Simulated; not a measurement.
# C3H9ClSn: results and run times by method

C3H9ClSn has 14 atoms, and is taken here with a charge of +1 and with spin multiplicity 2. A run at the CCSD(T)/def2-TZVPP level (311 basis functions) finished in 45 s, on one NVIDIA H100 GPU and 2 threads of an AMD EPYC 7R13 (Zen 3). Every run below took under a minute.

Neighbour distances: Sn–Cl 2.36 Å, Sn–C 2.13 Å, C–H 1.09 Å. Single points, run with an electronic-structure code. Settings: unrestricted; core potential. Each one ran with one NVIDIA H100 GPU and 2 threads of an AMD EPYC 7R13 (Zen 3).

| Method | Basis | Energy (hartree) | Correlation energy (hartree) | Wall time | Notes |
| --- | --- | --- | --- | --- | --- |
| PBE-D4 | def2-TZVPP (311 functions) | −793.65288 | – | 23 s |  |
| r²SCAN-D4 | def2-TZVPP (311 functions) | −793.98498 | – | 47 s |  |
| B3LYP-D4 | def2-TZVPP (311 functions) | −794.11662 | – | 28 s |  |
| PBE0-D4 | def2-TZVPP (311 functions) | −793.71231 | – | 47 s |  |
| ωB97M-V | def2-TZVPP (311 functions) | −793.83771 | – | 43 s |  |
| B2PLYP | def2-TZVPP (311 functions) | −793.53857 | – | 34 s | 12 frozen orbitals |
| MP2 | def2-QZVPP (593 functions) | −792.78079 | −1.29093 | 46 s | 12 frozen orbitals |
| CCSD(T) | def2-TZVPP (311 functions) | −792.59543 | −1.12685 | 45 s | 12 frozen orbitals |

No ratio to PBE-D4/def2-TZVPP is drawn for the higher levels, because of different settings or searches for a lower state. A busy host probably lengthened these runs.

The CCSD(T)/def2-TZVPP run was launched with `dft run in.yaml --threads 2 --pin off --events-out ev --progress --plain --max-ram 32768MiB --backend cuda --devices 0, --max-vram 18GiB`.

Times are wall-clock times, each measured once on a shared host, where other jobs can slow it. Other jobs may have used the GPU too. The times of the program are those of a development build of December 2026. Unless noted, its times include a search for a lower state from other starts. Results belong to these settings; their convergence is not shown here.
